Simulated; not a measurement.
# GaGeSiH4Cl: results and run times by method

GaGeSiH4Cl has 8 atoms, and is taken here as neutral and with spin multiplicity 1. A run at the CCSD(T)/def2-TZVPP level (236 basis functions) took 2.8 min, on 4 threads of an Arm Neoverse V1. Every run below took under five minutes.

Neighbour distances include: Ga–Ge 2.65 Å, Ge–Cl 2.35 Å, Ga–Cl 2.57 Å, Ge–Si 2.40 Å. Single points, run with an electronic-structure code. Each run used 4 threads of an Arm Neoverse V1.

| Method | Basis | Energy (hartree) | Correlation energy (hartree) | HOMO–LUMO gap (eV) | Dipole (D) | Wall time | Notes |
| --- | --- | --- | --- | --- | --- | --- | --- |
| LDA | def2-TZVPP (236 functions) | −4745.16943 | – | 2.52 | – | 1.5 s |  |
| revPBE-D4 | def2-TZVPP (236 functions) | −4753.60793 | – | 2.61 | – | 2.4 s |  |
| B97M-V | def2-TZVPP (236 functions) | −4753.07507 | – | 2.79 | – | 11 s |  |
| r²SCAN-D4 | def2-TZVPP (236 functions) | −4753.94997 | – | 2.91 | 1.83 | 6.5 s | also forces |
| HSE06-D4 | def2-TZVPP (236 functions) | −4753.23069 | – | 3.40 | – | 5.0 s |  |
| LC-ωPBE | def2-TZVPP (236 functions) | −4753.26652 | – | 8.37 | – | 3.5 s |  |
| PBE0-D4 | def2-TZVPP (236 functions) | −4753.24528 | – | 4.14 | – | 4.3 s |  |
| PBE-QIDH | def2-TZVPP (236 functions) | −4752.39348 | – | – | – | 7.5 s | 28 frozen orbitals |
| MP2 | def2-QZVPP (438 functions) | −4750.86484 | −1.31688 | – | – | 27 s | 28 frozen orbitals |
| RPA@PBE | def2-TZVPP (236 functions) | −4750.64517 | −1.28402 | – | – | 5.5 s | 28 frozen orbitals |
| CCSD(T) | def2-TZVPP (236 functions) | −4750.29493 | −0.84993 | – | – | 2.8 min | 28 frozen orbitals |

On like hardware and at like settings, PBE-QIDH/def2-TZVPP took about 5.0 times as long as LDA/def2-TZVPP, RPA@PBE/def2-TZVPP about 3.7 times and CCSD(T)/def2-TZVPP about 110 times. No ratio to LDA/def2-TZVPP is drawn for r²SCAN-D4/def2-TZVPP or MP2/def2-QZVPP, since the runs differ in settings.

The CCSD(T)/def2-TZVPP run was launched with `dft run in.yaml --threads 4 --pin off --events-out ev --progress --plain --max-ram 10444MiB`.

Each time is the wall time of a single run on a host shared with other jobs, which makes it rough. The program was a development build of December 2026, and later builds may differ in speed. Unless noted, its times include a search for a lower state from other starts. The results hold for the settings shown, and need not be converged.
